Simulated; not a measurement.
# What PBE and PBE0 cost for C4H14CuO2S2

C4H14CuO2S2 has 23 atoms, and is taken here with a charge of +3 and with spin multiplicity 1. A run at the PBE0-D4/def2-TZVP level (389 basis functions) took 16 s, on 4 threads of an Intel Xeon Platinum 8488C (Sapphire Rapids). Every run below took under a minute.

Neighbour distances include: Cu–S 2.34 Å, Cu–O 2.04 to 2.05 Å, C–S 1.82 to 1.84 Å, C–C 1.52 Å. Single points, run with an electronic-structure code. Settings: def2-TZVP (389 functions); no search from other starts. Each one ran with 4 threads of an Intel Xeon Platinum 8488C (Sapphire Rapids).

| Method | Energy (hartree) | HOMO–LUMO gap (eV) | Wall time | Notes |
| --- | --- | --- | --- | --- |
| PBE-D4 | −2746.28741 | 1.17 | 7.5 s | started from an earlier run |
| r²SCAN-D4 | −2746.99944 | 1.29 | 12 s | started from an earlier run |
| PBE0-D4 | −2746.34565 | 2.81 | 16 s |  |

No ratio to PBE-D4 is drawn for r²SCAN-D4 or PBE0-D4, because of different settings or a start from an earlier run.

The PBE0-D4 run was launched with `dft run in.yaml --threads 4 --pin off --events-out ev --progress --plain --max-ram 9574MiB`.

Each time is the wall time of a single run on a host shared with other jobs, which makes it rough. The program was a development build of December 2026, and later builds may differ in speed. Results belong to these settings; their convergence is not shown here.
